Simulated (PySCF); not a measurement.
# The cost of calculations on C4H6N2

C4H6N2 (SMILES C=C(C#N)CN) has 12 atoms, and is taken here as neutral and with spin multiplicity 1. An NMR calculation at the PBE0/pcSseg-1 level (132 basis functions) needed 8.8 s in PySCF, on 1 thread of an AMD EPYC 9R45 (Zen 5).

Neighbour distances: C–N 1.15 to 1.45 Å, C–C 1.33 to 1.52 Å, N–H 1.01 Å, C–H 1.08 to 1.09 Å. NMR calculations, run with PySCF 2.14.0 (with in-house routines). Settings: pcSseg-1 (132 functions); density fitting. Each one ran with 1 thread of an AMD EPYC 9R45 (Zen 5).

| Method | Mean C shielding (ppm) | Mean H shielding (ppm) | HOMO–LUMO gap (eV) | Wall time | Notes |
| --- | --- | --- | --- | --- | --- |
| OPBE | 79.3 | 27.91 | 3.52 | 5.1 s | continuum solvent, chloroform |
| PBE0 | 74.6 | 28.21 | 5.85 | 8.8 s | also field gradients and fields on a grid |

No ratio is drawn from the two times, since the runs differ in settings.

Times are wall-clock times, each measured once on a shared host, where other jobs can slow it. The results hold for the settings shown, and need not be converged.
